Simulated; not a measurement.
# What HF and B3LYP cost for GeH4SOF2

GeH4SOF2 has 9 atoms, and is taken here as neutral and with spin multiplicity 1. A geometry optimisation at the B3LYP/def2-SVP level (112 basis functions) needed 66 s, on 4 threads of an Arm Neoverse V2. Every run below took under five minutes.

Neighbour distances at the start include: Ge–S 2.24 Å, Ge–F 1.72 to 1.73 Å, Ge–O 1.76 Å, S–H 1.35 Å. No bond of normal length joins GeH2SOF2 and H2, which come within 2.23 Å. Geometry optimisation, computed with an electronic-structure code. Settings: def2-SVP (112 functions). B3LYP took 66 s on 4 threads of an Arm Neoverse V2. Result: energy −2752.06245 hartree, dipole 3.22 D.

Neighbour distances at the start include: Ge–S 2.23 Å, Ge–F 1.70 to 1.71 Å, Ge–O 1.72 Å, S–H 1.34 Å. No bond of normal length joins GeH2SOF2 and H2, which come within 2.61 Å. Geometry optimisation, run with an electronic-structure code. Settings: def2-SVP (112 functions). HF took 76 s on 2 threads of an Arm Neoverse V1. Result: energy −2748.45492 hartree, dipole 0.48 D.

The B3LYP run was launched with `dft run input.yaml --threads 4 --pin off --max-ram 5120MiB --backend cpu --events-out ev --progress --plain --runs-dir out`.

Each time is the wall time of a single run on a shared host, where other jobs can slow it. The program was a development build of December 2026, and later builds may differ in speed. Unless noted, its times include a search for a lower state from other starts. Results belong to these settings; their convergence is not shown here.
